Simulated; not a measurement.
# The cost of calculations on InAlSiNH5

InAlSiNH5 has 9 atoms, and is taken here as neutral and with spin multiplicity 1. A run at the r²SCAN-D4/def2-SVP level (101 basis functions) finished in 2.4 s, on 2 threads of an AMD EPYC 7R43 (Zen 3). Every run below took under ten seconds.

Neighbour distances include: In–Al 2.86 Å, In–N 2.42 Å, Si–N 1.62 Å, Al–N 1.91 Å. Single points, run with an electronic-structure code. Each one ran with 2 threads of an AMD EPYC 7R43 (Zen 3).
- r²SCAN-D4 (def2-SVP, 101 functions; no search from other starts; core potential): 2.4 s; energy −779.59599 hartree, HOMO–LUMO gap 3.52 eV
- HF (STO-3G, 55 functions): 0.77 s; energy −6264.05394 hartree

No ratio is drawn from the two times, since the runs differ in settings.

The r²SCAN-D4/def2-SVP run was launched with `dft run input.yaml --threads 2 --pin off --max-ram 4350MiB --events-out events.jsonl --progress --plain --runs-dir runs`.

Times are wall-clock times, each measured once on a shared host, where other jobs can slow it. The program was a development build of December 2026, and later builds may differ in speed. Unless noted, its times include a search for a lower state from other starts. Results belong to these settings; their convergence is not shown here.
